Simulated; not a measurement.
The cost of calculations on C4H11AlO

C4H11AlO (SMILES [AlH3-][O+]1CCCC1) has 17 atoms, and is taken here as neutral and with spin multiplicity 1. A run at the CCSD(T)/def2-SVP level (143 basis functions) finished in 7.0 s, on 4 threads of an Intel Xeon 6975P-C (Granite Rapids).

Neighbour distances include: Al–O 1.97 Å, C–O 1.44 Å, C–C 1.52 to 1.54 Å, Al–H 1.60 to 1.61 Å. Single points, run with an electronic-structure code. Each run used 4 threads of an Intel Xeon 6975P-C (Granite Rapids).

Method     Basis                       Energy (hartree)  Correlation energy (hartree)  HOMO–LUMO gap (eV)  Dipole (D)  Wall time  Notes
BLYP-D4    def2-TZVPP (351 functions)  −476.69673        –                             5.41                –           2.5 s
revPBE-D4  def2-TZVPP (351 functions)  −476.68895        –                             5.50                –           2.4 s
B97M-V     def2-TZVPP (351 functions)  −476.71657        –                             5.98                –           8.0 s
r²SCAN-D4  def2-TZVPP (351 functions)  −476.61853        –                             6.21                5.97        4.3 s      also forces
HSE06-D4   def2-TZVPP (351 functions)  −476.37798        –                             6.73                –           3.8 s
PBE0-D4    def2-TZVPP (351 functions)  −476.39885        –                             7.50                –           3.4 s
ωB97X-V    def2-TZVPP (351 functions)  −476.67965        –                             11.84               –           7.0 s
B2PLYP     def2-TZVPP (351 functions)  −476.45938        –                             –                   –           7.0 s      10 frozen orbitals
MP2        def2-TZVPP (351 functions)  −475.76435        −1.01935                      –                   –           5.0 s      10 frozen orbitals
RPA@PBE    def2-TZVPP (351 functions)  −476.40406        −1.72674                      –                   –           6.5 s      10 frozen orbitals
CCSD(T)    def2-SVP (143 functions)    −475.32446        −0.92455                      –                   –           7.0 s      10 frozen orbitals

With matching settings and hardware, B2PLYP/def2-TZVPP took about 2.8 times as long as BLYP-D4/def2-TZVPP, MP2/def2-TZVPP about 2.0 times and RPA@PBE/def2-TZVPP about 2.6 times. No ratio to BLYP-D4/def2-TZVPP is drawn for r²SCAN-D4/def2-TZVPP or CCSD(T)/def2-SVP, since the runs differ in settings.

The CCSD(T)/def2-SVP run was launched with:
    dft run in.yaml --threads 4 --pin off --events-out ev --progress --plain --max-ram 11315MiB

Each time is the wall time of a single run on a host shared with other jobs, which makes it rough. The program was a development build of December 2026, and later builds may differ in speed. Unless noted, its times include a search for a lower state from other starts. Results belong to these settings; their convergence is not shown here.
